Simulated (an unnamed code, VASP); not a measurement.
# How long does r²SCAN take for Au2Sb?

The system is a crystal of composition Au2Sb. A relaxation of cell and atoms at the r²SCAN level (3 atoms, 6×6×8 k mesh) needed 34 s in the unnamed code, on 1 thread of an Intel Xeon 6975P-C (Granite Rapids).

Starting cell: 3 atoms, space group P6/mmm, edges of 4.478, 4.478 and 2.636 Å, angles of 90°, 90° and 120°, 15.26 Å³ per atom. Relaxation of cell and atoms, run with the unnamed code. Settings: plane waves to 500 eV with PAW; a 6×6×8 k mesh; no spin polarisation. r²SCAN took 34 s on 1 thread of an Intel Xeon 6975P-C (Granite Rapids). Result: relaxed volume 21.05 Å³/atom, no gap.

Starting cell: 3 atoms, space group P6/mmm, edges of 4.874, 4.874 and 3.077 Å, angles of 90°, 90° and 120°, 21.10 Å³ per atom. Relaxation of cell and atoms, run with VASP 6.6.1. Settings: plane waves to 600 eV with PAW (Au, Sb); a 12×12×16 k mesh; no spin polarisation; PBE. Result: relaxed volume 21.14 Å³/atom, no gap.

The r²SCAN run was launched with `dft run input.yaml --threads 1 --pin off --max-ram 2560MiB --backend cpu --events-out ev --progress --plain --runs-dir out`.

Each time is the wall time of a single run on a host shared with other jobs, which makes it rough. The unnamed code was a development build of December 2026, and later builds may differ in speed. The results hold for the settings shown, and need not be converged.
